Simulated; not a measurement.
# C6H6OSe: results and run times by method

C6H6OSe (SMILES Cc1[se]ccc1C=O) has 14 atoms, and is taken here as neutral and with spin multiplicity 1. A run at the CCSD(T)/def2-SVP level (160 basis functions) needed 2.5 min, on 2 threads of an Intel Xeon at 2.7 GHz. Every run below took under five minutes.

Neighbour distances: C–Se 1.87 to 1.88 Å, C–O 1.21 Å, C–C 1.36 to 1.50 Å, C–H 1.09 to 1.12 Å. Single points, computed with an electronic-structure code. Hardware for each run: 2 threads of an Intel Xeon at 2.7 GHz.

| Method | Basis | Energy (hartree) | Correlation energy (hartree) | Wall time | Notes |
| --- | --- | --- | --- | --- | --- |
| MP2 | def2-TZVPP (349 functions) | −2706.95649 | −1.46584 | 42 s | 16 frozen orbitals |
| CCSD(T) | def2-SVP (160 functions) | −2706.14671 | −1.29818 | 2.5 min | 16 frozen orbitals |

No ratio is drawn from the two times, since the runs differ in settings.

Another geometry was used too. Neighbour distances: C–Se 1.86 Å, C–O 1.21 Å, C–C 1.35 to 1.48 Å, C–H 1.07 to 1.11 Å. Single point, computed with an electronic-structure code. Settings: def2-SVP (160 functions); no search from other starts. r²SCAN-D4 took 4.2 s on 2 threads of an Intel Xeon at 2.7 GHz. Result: energy −2708.31221 hartree, HOMO–LUMO gap 3.54 eV.

The CCSD(T)/def2-SVP run was launched with `dft run input.yaml --threads 2 --pin off --max-ram 5220MiB --events-out events.jsonl --progress --plain --runs-dir runs`.

Each time is the wall time of a single run on a shared host, where other jobs can slow it. The times of the program are those of a development build of December 2026. Unless noted, its times include a search for a lower state from other starts. The results hold for the settings shown, and need not be converged.
